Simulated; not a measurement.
# What PBE and HSE06 cost for TiOF2

The system is a crystal of composition TiOF2. A run at the HSE06 level (8 atoms, 4×4×2 k mesh) finished in 30 s, on 4 threads of an Arm Neoverse V2.

Cell: 8 atoms, space group P4_2/mmc, edges of 3.765, 3.765 and 7.799 Å, angles of 90°, 13.82 Å³ per atom. Single points with forces, stress and bands on a path, computed with an electronic-structure code. Settings: no spin polarisation. Each run used 4 threads of an Arm Neoverse V2.

| Method | Basis | k mesh | Gap (eV) | Pressure (GPa) | Wall time | Notes |
| --- | --- | --- | --- | --- | --- | --- |
| PBE | PAW, 420 eV | 8×8×4 | 2.03 | 3.9 | 4.2 s |  |
| r²SCAN | PAW, 500 eV | 8×8×4 | 2.35 | 0.0 | 7.0 s |  |
| HSE06 | PAW, 420 eV | 4×4×2 | 3.46 | −1.3 | 30 s | also fields on a grid |
| PBE0 | PAW, 420 eV | 4×4×2 | 4.20 | −1.4 | 31 s |  |

No ratio to PBE is drawn for r²SCAN, HSE06 or PBE0, since the runs differ in settings.

Starting cell: 8 atoms, space group P4_2/mmc, edges of 3.797, 3.797 and 7.884 Å, angles of 90°, 14.21 Å³ per atom. Relaxation of cell and atoms, computed with an electronic-structure code. Settings: plane waves to 500 eV with PAW; a 6×6×4 k mesh; no spin polarisation. r²SCAN took 17 s on 4 threads of an Arm Neoverse V2. Result: relaxed volume 13.82 Å³/atom, gap 2.35 eV.

The HSE06 run was launched with `dft run input.yaml --threads 4 --pin off --max-ram 5529MiB --backend cpu --events-out ev --progress --plain --runs-dir out`.

Times are wall-clock times, each measured once on a shared host, where other jobs can slow it. The times of the program are those of a development build of December 2026. Gaps are read on the k mesh, which can miss the band edges. Results belong to these settings; their convergence is not shown here.
